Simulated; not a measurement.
# GeSiN at 8 levels of theory: results, times and hardware

GeSiN has 3 atoms, and is taken here with a charge of +1 and with spin multiplicity 1. A run at the RPA@PBE/cc-pVTZ level (107 basis functions) needed 27 s, on 1 thread of an AMD EPYC 7R13 (Zen 3). Every run below took under five minutes.

Neighbour distances: Ge–Si 2.35 Å, Si–N 1.60 Å. Single points, computed with an electronic-structure code. Settings: cc-pVTZ (107 functions); unrestricted. Hardware for each run: 1 thread of an AMD EPYC 7R13 (Zen 3).

| Method | Energy (hartree) | Correlation energy (hartree) | Wall time | Notes |
| --- | --- | --- | --- | --- |
| PBE | −2420.36264 | – | 21 s |  |
| r²SCAN | −2420.80204 | – | 82 s |  |
| HF | −2418.42706 | – | 31 s |  |
| B3LYP | −2420.93409 | – | 44 s |  |
| PBE0 | −2420.41652 | – | 26 s |  |
| ωB97M-V | −2420.71355 | – | 71 s |  |
| B2PLYP | −2420.29311 | – | 46 s | 20 frozen orbitals |
| RPA@PBE | −2418.95891 | −0.65588 | 27 s | 20 frozen orbitals |

No ratio to PBE is drawn for the higher levels, because of searches for a lower state. ⟨S²⟩ of the unrestricted determinant reaches 1.72, against 0.00 for a pure spin state.

The RPA@PBE run was launched with `dft run in.yaml --threads 1 --pin off --events-out ev --progress --plain --max-ram 4096MiB --backend cpu`.

Times are wall-clock times, each measured once on a host shared with other jobs, which makes it rough. The program was a development build of December 2026, and later builds may differ in speed. Unless noted, its times include a search for a lower state from other starts. Results belong to these settings; their convergence is not shown here.
